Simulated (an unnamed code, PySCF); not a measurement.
# What r²SCAN and CCSD(T) cost for C2H12BNSi2

C2H12BNSi2 (SMILES CB(C)N[SiH2][SiH3]) has 18 atoms, and is taken here as neutral and with spin multiplicity 1. A run at the CCSD(T)/def2-SVP level (152 basis functions) took 28 s in the unnamed code, on 4 threads of an Arm Neoverse V1.

Neighbour distances include: Si–Si 2.35 Å, Si–N 1.76 Å, B–N 1.42 Å, B–C 1.58 Å. Single points, computed with the unnamed code. Each one ran with 4 threads of an Arm Neoverse V1.
- MP2 (def2-TZVPP, 376 functions; 14 frozen orbitals): 10 s; energy −740.80717 hartree, correlation energy −0.92135 hartree
- CCSD(T) (def2-SVP, 152 functions; 14 frozen orbitals): 28 s; energy −740.36245 hartree, correlation energy −0.85996 hartree

No cost ratio is given, since the runs differ in settings.

Another geometry was used too. Neighbour distances include: Si–Si 2.31 Å, Si–N 1.75 Å, B–N 1.40 Å, B–C 1.59 Å. NMR calculation, computed with PySCF 2.14.0 (with in-house routines). Settings: pcSseg-1 (176 functions); density fitting; B97-2. Result: mean C shielding 178.5 ppm, mean H shielding 29.66 ppm, HOMO–LUMO gap 7.25 eV.

Neighbour distances include: Si–Si 2.31 Å, Si–N 1.75 Å, B–N 1.40 Å, B–C 1.59 Å. Single point, computed with the unnamed code. Settings: def2-SVP (152 functions); no search from other starts. r²SCAN-D4 took 1.9 s on 4 threads of an Arm Neoverse V1. Result: energy −741.63432 hartree.

The CCSD(T)/def2-SVP run was launched with `dft run input.yaml --threads 4 --pin off --max-ram 7830MiB --events-out events.jsonl --progress --plain --runs-dir runs`.

Times are wall-clock times, each measured once on a host shared with other jobs, which makes it rough. The times of the unnamed code are those of a development build of December 2026. Unless noted, its times include a search for a lower state from other starts. Results belong to these settings; their convergence is not shown here.
